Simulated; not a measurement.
C5H5F3O2: results and run times by method

C5H5F3O2 has 15 atoms, and is taken here with a charge of +1 and with spin multiplicity 2. A run at the ωB97M-V/pcseg-2 level (370 basis functions) took 12 s, on one NVIDIA H100 GPU and 2 threads of an AMD EPYC 7R13 (Zen 3). Every run below took under a minute.

Neighbour distances: C–F 1.32 to 1.34 Å, C–O 1.19 to 1.20 Å, C–C 1.50 to 1.55 Å, C–H 1.09 Å. Single points with forces, computed with an electronic-structure code. Settings: unrestricted.

Method   Basis                    Energy (hartree)  Wall time  Hardware
LC-ωPBE  STO-3G (55 functions)    −634.00889        5.5 s      2 threads, AMD EPYC 7R13 (Zen 3)
ωB97M-V  pcseg-2 (370 functions)  −643.20731        12 s       1 × NVIDIA H100 + 2 threads, AMD EPYC 7R13 (Zen 3)

No cost ratio is given, since the runs differ in hardware and settings.

The ωB97M-V/pcseg-2 run was launched with:
    dft run in.yaml --threads 2 --pin off --events-out ev --progress --plain --max-ram 22528MiB --backend cuda --devices 0, --max-vram 18GiB

Each time is the wall time of a single run on a shared host, where other jobs can slow it. Other jobs may have used the GPU too. The times of the program are those of a development build of December 2026. Unless noted, its times include a search for a lower state from other starts. Results belong to these settings; their convergence is not shown here.
